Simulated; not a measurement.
# How long does r²SCAN take for SiNH4O?

SiNH4O has 7 atoms, and is taken here with a charge of −1 and with spin multiplicity 1. A run at the r²SCAN-D4/def2-SVPD level (99 basis functions) took 2.9 s, on 1 thread of an AMD EPYC (Zen 3).

Neighbour distances: Si–O 1.53 Å, Si–N 1.65 Å, Si–H 1.52 Å, N–H 1.02 Å. No bond of normal length joins SiNH2O, H and H, which come within 0.87 Å. Single points, computed with an electronic-structure code. Each one ran with 1 thread of an AMD EPYC (Zen 3).
- r²SCAN-D4 (def2-SVPD, 99 functions; no search from other starts): 2.9 s; energy −421.62243 hartree
- HF (STO-3G, 23 functions): 0.30 s; energy −415.17558 hartree

No ratio is drawn from the two times, since the runs differ in settings.

The r²SCAN-D4/def2-SVPD run was launched with `dft run input.yaml --threads 1 --pin off --max-ram 2610MiB --events-out events.jsonl --progress --plain --runs-dir runs`.

Times are wall-clock times, each measured once on a host shared with other jobs, which makes it rough. The program was a development build of December 2026, and later builds may differ in speed. Unless noted, its times include a search for a lower state from other starts. Results belong to these settings; their convergence is not shown here.
